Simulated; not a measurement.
# CH4F2Si: results and run times by method

CH4F2Si has 8 atoms, and is taken here as neutral and with spin multiplicity 1. A run at the CCSD(T)/def2-TZVPP level (191 basis functions) took 2.2 min, on 2 threads of an Arm Neoverse N1. Every run below took under five minutes.

Neighbour distances include: Si–F 1.60 Å, Si–C 1.85 Å, Si–H 1.49 to 1.50 Å, F–H 0.93 Å. No bond of normal length joins HF and CH3FSi, which come within 2.03 Å. Single points, computed with an electronic-structure code. Settings: def2-TZVPP (191 functions). Hardware for each run: 2 threads of an Arm Neoverse N1.

| Method | Energy (hartree) | Correlation energy (hartree) | HOMO–LUMO gap (eV) | Wall time | Notes |
| --- | --- | --- | --- | --- | --- |
| PBE-D4 | −529.31099 | – | – | 3.4 s |  |
| r²SCAN-D4 | −529.57172 | – | – | 7.0 s |  |
| B3LYP-D4 | −529.74274 | – | – | 5.0 s |  |
| PBE0-D4 | −529.34178 | – | 3.81 | 4.8 s |  |
| ωB97M-V | −529.61481 | – | – | 17 s |  |
| CCSD(T) | −528.87864 | −0.84203 | – | 2.2 min | 8 frozen orbitals |

With matching settings and hardware, r²SCAN-D4 took about 2.1 times as long as PBE-D4, ωB97M-V about 4.8 times and CCSD(T) about 39 times.

The CCSD(T) run was launched with `dft run in.yaml --threads 2 --pin off --events-out ev --progress --plain --max-ram 4352MiB`.

Each time is the wall time of a single run on a shared host, where other jobs can slow it. The times of the program are those of a development build of December 2026. Unless noted, its times include a search for a lower state from other starts. The results hold for the settings shown, and need not be converged.
